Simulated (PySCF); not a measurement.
How long does CCSD(T) take for C3H4BBr?

C3H4BBr (SMILES C#CCBBr) has 9 atoms, and is taken here as neutral and with spin multiplicity 1. A run at the CCSD(T)/6-31G level (71 basis functions) finished in 14 s in PySCF, on 1 thread of an Intel Xeon at 2.7 GHz. Every run below took under five minutes.

Neighbour distances include: B–Br 1.86 Å, C–C 1.20 to 1.45 Å, B–C 1.58 Å, C–H 1.05 to 1.10 Å. Single points, run with PySCF 2.14.0. Each run used 1 thread of an Intel Xeon at 2.7 GHz.

Method   Basis                     Energy (hartree)  Correlation energy (hartree)  HOMO–LUMO gap (eV)  Dipole (D)  Wall time  Notes
BLYP     6-311G** (140 functions)  −2715.64636       –                             3.70                0.49        75 s       also forces
HF       def2-SVP (108 functions)  −2712.58059       –                             12.55               0.52        13 s       also forces
B3LYP    6-31G* (103 functions)    −2715.41428       –                             5.43                0.52        48 s       Cartesian functions; also forces
PBE0     def2-SVP (108 functions)  −2714.79093       –                             5.95                0.51        56 s       also forces
CCSD(T)  6-31G (71 functions)      −2713.09612       −0.52265                      –                   –           14 s       13 frozen orbitals

With matching settings and hardware, PBE0/def2-SVP took about 4.3 times as long as HF/def2-SVP. No ratio to HF/def2-SVP is drawn for B3LYP/6-31G* or CCSD(T)/6-31G, since the runs differ in settings.

The CCSD(T)/6-31G run was launched with:
    OMP_NUM_THREADS=1 python job.py

Each time is the wall time of a single run on a host shared with other jobs, which makes it rough. The results hold for the settings shown, and need not be converged.
